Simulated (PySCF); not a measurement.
# C5H14GeO at 2 levels of theory: results, times and hardware

C5H14GeO (SMILES CC(C)C(C)[O][GeH3]) has 21 atoms, and is taken here as neutral and with spin multiplicity 1. An NMR calculation at the PBE0/pcSseg-1 level (213 basis functions) needed 77 s in PySCF, on 1 thread of an Arm Neoverse N1. Every run below took under five minutes.

Neighbour distances include: Ge–O 1.78 Å, C–O 1.41 Å, C–C 1.52 to 1.53 Å, Ge–H 1.53 to 1.54 Å. NMR calculations, run with PySCF 2.14.0 (with in-house routines). Settings: pcSseg-1 (213 functions); density fitting. Hardware for each run: 1 thread of an Arm Neoverse N1.

| Method | Mean C shielding (ppm) | Mean H shielding (ppm) | HOMO–LUMO gap (eV) | Wall time | Notes |
| --- | --- | --- | --- | --- | --- |
| B97-2 | 147.0 | 29.40 | 7.89 | 72 s |  |
| PBE0 | 147.6 | 29.29 | 8.14 | 77 s | also field gradients |

No ratio is drawn from the two times, since the runs differ in settings.

Each time is the wall time of a single run on a shared host, where other jobs can slow it. Results belong to these settings; their convergence is not shown here.
